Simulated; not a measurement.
MgBr2: results and run times by method

MgBr2 has 3 atoms, and is taken here as neutral and with spin multiplicity 3, which need not be its ground state. A run at the CCSD(T)/def2-TZVPP level (128 basis functions) needed 21 s, on 4 threads of an Arm Neoverse V1, building on an earlier run.

Neighbour distances: Br–Br 2.96 Å, Mg–Br 2.58 Å. Single points, computed with an electronic-structure code. Settings: unrestricted; no search from other starts. Each one ran with 4 threads of an Arm Neoverse V1.

Method     Basis                       Energy (hartree)  Correlation energy (hartree)  Wall time  Notes
LDA        def2-TZVP (128 functions)   −5340.36508       –                             1.1 s      started from an earlier run
PBE-D4     def2-TZVP (128 functions)   −5347.53703       –                             2.0 s      started from an earlier run
r²SCAN-D4  def2-TZVP (128 functions)   −5348.37687       –                             5.5 s      started from an earlier run
HF         6-31G (67 functions)        −5343.74631       –                             0.75 s
BHLYP-D4   def2-TZVP (128 functions)   −5348.41608       –                             3.7 s      started from an earlier run
HSE06-D4   def2-TZVP (128 functions)   −5347.73419       –                             3.3 s      started from an earlier run
ωB97M-V    def2-TZVP (128 functions)   −5348.12153       –                             12 s       started from an earlier run
B2PLYP     def2-TZVP (128 functions)   −5347.59302       –                             4.6 s      19 frozen orbitals; started from an earlier run
MP2        def2-TZVP (128 functions)   −5345.21778       −0.72152                      2.7 s      19 frozen orbitals; started from an earlier run
RPA@PBE    def2-TZVP (128 functions)   −5345.55345       −1.09765                      3.0 s      19 frozen orbitals; started from an earlier run
CCSD(T)    def2-TZVPP (128 functions)  −5345.25776       −0.76150                      21 s       19 frozen orbitals; started from an earlier run

No ratio to PBE-D4/def2-TZVP is drawn for the higher levels, because of different settings or a start from an earlier run.

The CCSD(T)/def2-TZVPP run was launched with:
    dft run in.yaml --threads 4 --pin off --events-out ev --progress --plain --max-ram 3916MiB

Each time is the wall time of a single run on a shared host, where other jobs can slow it. The times of the program are those of a development build of December 2026. Results belong to these settings; their convergence is not shown here.
